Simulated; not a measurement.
Timings for C3H7GaO: LDA, CCSD(T) and more

C3H7GaO (SMILES C=[C](O)[GaH][CH3]) has 12 atoms, and is taken here as neutral and with spin multiplicity 1. A run at the CCSD(T)/def2-TZVPP level (270 basis functions) needed 5.6 min, on 4 threads of an Arm Neoverse V1.

Neighbour distances include: Ga–C 1.96 to 1.97 Å, C–O 1.36 Å, C–C 1.34 Å, Ga–H 1.57 Å. Single points, run with an electronic-structure code. Each one ran with 4 threads of an Arm Neoverse V1.

Method        Basis                       Energy (hartree)  Correlation energy (hartree)  HOMO–LUMO gap (eV)  Dipole (D)  Wall time  Notes
LDA           def2-TZVPP (270 functions)  −2113.96940       –                             3.45                –           1.5 s
revPBE-D4     def2-TZVPP (270 functions)  −2118.48142       –                             3.55                –           2.5 s
B97M-V        def2-TZVPP (270 functions)  −2118.26591       –                             3.82                –           11 s
r²SCAN-D4     def2-TZVPP (270 functions)  −2118.53503       –                             3.93                0.86        6.0 s      also forces
CAM-B3LYP-D4  def2-TZVPP (270 functions)  −2118.68728       –                             7.72                –           4.6 s
HSE06-D4      def2-TZVPP (270 functions)  −2118.16865       –                             4.72                –           4.3 s
PBE0-D4       def2-TZVPP (270 functions)  −2118.18034       –                             5.49                –           4.0 s
B2PLYP        def2-TZVPP (270 functions)  −2118.12901       –                             –                   –           7.5 s      13 frozen orbitals
MP2           def2-QZVPP (527 functions)  −2117.15369       −1.27121                      –                   –           33 s       13 frozen orbitals
RPA@PBE       def2-TZVPP (270 functions)  −2117.32253       −1.56034                      –                   –           8.0 s      13 frozen orbitals
CCSD(T)       def2-TZVPP (270 functions)  −2116.87734       −1.04398                      –                   –           5.6 min    13 frozen orbitals

On like hardware and at like settings, B2PLYP/def2-TZVPP took about 5.0 times as long as LDA/def2-TZVPP, RPA@PBE/def2-TZVPP about 5.3 times and CCSD(T)/def2-TZVPP about 230 times. No ratio to LDA/def2-TZVPP is drawn for r²SCAN-D4/def2-TZVPP or MP2/def2-QZVPP, since the runs differ in settings.

The CCSD(T)/def2-TZVPP run was launched with:
    dft run in.yaml --threads 4 --pin off --events-out ev --progress --plain --max-ram 10444MiB

Times are wall-clock times, each measured once on a host shared with other jobs, which makes it rough. The program was a development build of December 2026, and later builds may differ in speed. Unless noted, its times include a search for a lower state from other starts. The results hold for the settings shown, and need not be converged.
